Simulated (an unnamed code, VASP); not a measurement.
What PBE and r²SCAN cost for Hg3Se2F2

The system is a crystal of composition Hg3Se2F2. A run at the r²SCAN level (14 atoms, 5×5×5 k mesh) took 23 min in VASP, with 1 MPI rank on an Intel Xeon.

Starting cell: 14 atoms, space group I2_13, edges of 7.345 Å, angles of 109.5°, 21.79 Å³ per atom. Relaxation of cell and atoms, run with the unnamed code. Settings: plane waves to 420 eV with PAW; a 4×4×4 k mesh; no spin polarisation; PBE-D3(BJ). Result: relaxed volume 21.51 Å³/atom, gap 1.65 eV.

Another cell: 14 atoms, space group I2_13, edges of 7.262 Å, angles of 109.5°, 21.06 Å³ per atom. Single point with forces, stress and fields on a grid, run with VASP 6.6.1. Settings: plane waves to 660 eV with PAW (F, Hg, Se); a 5×5×5 k mesh; no spin polarisation. r²SCAN took 23 min with 1 MPI rank on an Intel Xeon. Result: gap 2.30 eV, pressure 2.6 GPa, largest force 1.199 eV/Å.

The forces show that the atoms are well away from equilibrium. The time of r²SCAN includes a first step with PBE, which took 6.0 min.

Each step of the r²SCAN run was launched with:
    mpirun -np 1 vasp_std > vasp.out

Each time is the wall time of a single run on a shared host, where other jobs can slow it. The unnamed code was a development build of December 2026. Gaps are read on the k mesh, which can miss the band edges. Results belong to these settings; their convergence is not shown here.
